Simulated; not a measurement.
# CHGeLiO: results and run times by method

CHGeLiO (SMILES [Li-]1[C]2=[GeH][O+]12) has 5 atoms, and is taken here as neutral and with spin multiplicity 1. A run at the r²SCAN-D4/def2-SVP level (74 basis functions) needed 5.4 s, on 1 thread of an AMD EPYC (Zen 3).

Neighbour distances include: Ge–O 2.08 Å, Ge–C 1.99 Å, C–O 1.31 Å, Li–O 1.84 Å. Single points, run with an electronic-structure code. Hardware for each run: 1 thread of an AMD EPYC (Zen 3).

| Method | Basis | Energy (hartree) | Wall time | Notes |
| --- | --- | --- | --- | --- |
| r²SCAN-D4 | def2-SVP (74 functions) | −2197.95993 | 5.4 s | no search from other starts |
| HF | STO-3G (34 functions) | −2170.82679 | 1.6 s |  |

No cost ratio is given, since the runs differ in settings.

The r²SCAN-D4/def2-SVP run was launched with `dft run input.yaml --threads 1 --pin off --max-ram 2610MiB --events-out events.jsonl --progress --plain --runs-dir runs`.

Times are wall-clock times, each measured once on a host shared with other jobs, which makes it rough. The times of the program are those of a development build of December 2026. Unless noted, its times include a search for a lower state from other starts. The results hold for the settings shown, and need not be converged.
